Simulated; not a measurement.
# Timings for C5H7F3O: HF and r²SCAN

C5H7F3O (SMILES CC1COC1C(F)(F)F) has 16 atoms, and is taken here as neutral and with spin multiplicity 1. A run at the r²SCAN-D4/def2-SVP level (161 basis functions) needed 7.5 s, on 2 threads of an Intel Xeon at 2.5 GHz (Skylake/Cascade Lake).

Neighbour distances: C–F 1.34 to 1.35 Å, C–O 1.42 to 1.44 Å, C–C 1.52 to 1.54 Å, C–H 1.09 to 1.10 Å. Single points, run with an electronic-structure code. Each run used 2 threads of an Intel Xeon at 2.5 GHz (Skylake/Cascade Lake).

| Method | Basis | Energy (hartree) | HOMO–LUMO gap (eV) | Wall time | Notes |
| --- | --- | --- | --- | --- | --- |
| r²SCAN-D4 | def2-SVP (161 functions) | −568.76950 | 7.31 | 7.5 s | no search from other starts |
| HF | STO-3G (52 functions) | −559.07325 | – | 1.3 s |  |

No ratio is drawn from the two times, since the runs differ in settings.

The r²SCAN-D4/def2-SVP run was launched with `dft run input.yaml --threads 2 --pin off --max-ram 5220MiB --events-out events.jsonl --progress --plain --runs-dir runs`.

Times are wall-clock times, each measured once on a host shared with other jobs, which makes it rough. The program was a development build of December 2026, and later builds may differ in speed. Unless noted, its times include a search for a lower state from other starts. Results belong to these settings; their convergence is not shown here.
